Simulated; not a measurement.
# YHg at 2 levels of theory: results, times and hardware

The system is a crystal of composition YHg. A relaxation of cell and atoms at the r²SCAN level (2 atoms, 6×6×6 k mesh) took 26 s, on 1 thread of a virtual AMD Turin (Zen 5).

Starting cell: 2 atoms, space group F-43m, edges of 4.211 Å, angles of 60°, 26.40 Å³ per atom. Relaxations of cell and atoms, run with an electronic-structure code. Settings: a 6×6×6 k mesh; no spin polarisation.
- PBE (plane waves to 420 eV with PAW): 15 s on 1 thread of an Intel Xeon 6975P-C (Granite Rapids); relaxed volume 38.24 Å³/atom, no gap
- r²SCAN (plane waves to 500 eV with PAW): 26 s on 1 thread of a virtual AMD Turin (Zen 5); relaxed volume 37.43 Å³/atom, no gap

No ratio is drawn from the two times, since the runs differ in hardware and settings.

The r²SCAN run was launched with `dft run input.yaml --threads 1 --pin off --max-ram 3072MiB --backend cpu --events-out ev --progress --plain --runs-dir out`.

Each time is the wall time of a single run on a shared host, where other jobs can slow it. The times of the program are those of a development build of December 2026. The results hold for the settings shown, and need not be converged.
